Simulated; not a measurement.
# What PBE and CCSD(T) cost for C2H10Ge

C2H10Ge has 13 atoms, and is taken here as neutral and with spin multiplicity 1. A run at the CCSD(T)/def2-TZVPP level (250 basis functions) took 19 s, on 8 threads of an Intel Xeon 6975P-C (Granite Rapids). Every run below took under a minute.

Neighbour distances: Ge–C 1.95 to 2.30 Å, Ge–H 1.54 to 1.74 Å, C–H 1.09 to 1.10 Å. No bond of normal length joins C2H9Ge and H, which come within 1.15 Å. The geometry comes from a search for a transition state. Single points, run with an electronic-structure code. Hardware for each run: 8 threads of an Intel Xeon 6975P-C (Granite Rapids).

| Method | Basis | Energy (hartree) | Correlation energy (hartree) | HOMO–LUMO gap (eV) | Wall time | Notes |
| --- | --- | --- | --- | --- | --- | --- |
| LDA | def2-TZVPP (250 functions) | −2155.14233 | – | – | 0.45 s |  |
| PBE-D4 | def2-TZVPP (250 functions) | −2158.68544 | – | – | 0.60 s |  |
| B97M-V | def2-TZVPP (250 functions) | −2158.73987 | – | – | 1.9 s |  |
| r²SCAN-D4 | def2-TZVPP (250 functions) | −2159.05940 | – | – | 1.1 s |  |
| HF | STO-3G (38 functions) | −2132.12359 | – | – | 0.10 s |  |
| B3LYP-D4 | def2-TZVPP (250 functions) | −2159.19188 | – | – | 0.80 s |  |
| PBE0-D4 | def2-TZVPP (250 functions) | −2158.75702 | – | 5.67 | 0.95 s |  |
| ωB97M-V | def2-TZVPP (250 functions) | −2158.92115 | – | – | 2.0 s |  |
| B2PLYP | def2-TZVPP (250 functions) | −2158.65664 | – | – | 1.6 s | 11 frozen orbitals |
| MP2 | def2-QZVPP (503 functions) | −2157.79864 | −0.96928 | – | 7.5 s | 11 frozen orbitals |
| RPA@PBE | def2-TZVPP (250 functions) | −2157.89839 | −1.16900 | – | 1.6 s | 11 frozen orbitals |
| CCSD(T) | def2-TZVPP (250 functions) | −2157.53633 | −0.75361 | – | 19 s | 11 frozen orbitals |

At the same numerical settings on the same kind of machine, B2PLYP/def2-TZVPP took about 0.79 times as long as B97M-V/def2-TZVPP, RPA@PBE/def2-TZVPP about 0.79 times and CCSD(T)/def2-TZVPP about 9.5 times. A ratio under one can come from fewer iterations or a quieter host. No ratio to B97M-V/def2-TZVPP is drawn for B3LYP-D4/def2-TZVPP, PBE0-D4/def2-TZVPP or MP2/def2-QZVPP, because of different settings or a very short run.

The CCSD(T)/def2-TZVPP run was launched with `dft run in.yaml --threads 8 --pin off --events-out ev --progress --plain --max-ram 19148MiB`.

Times are wall-clock times, each measured once on a host shared with other jobs, which makes it rough. The times of the program are those of a development build of December 2026. Unless noted, its times include a search for a lower state from other starts. Results belong to these settings; their convergence is not shown here.
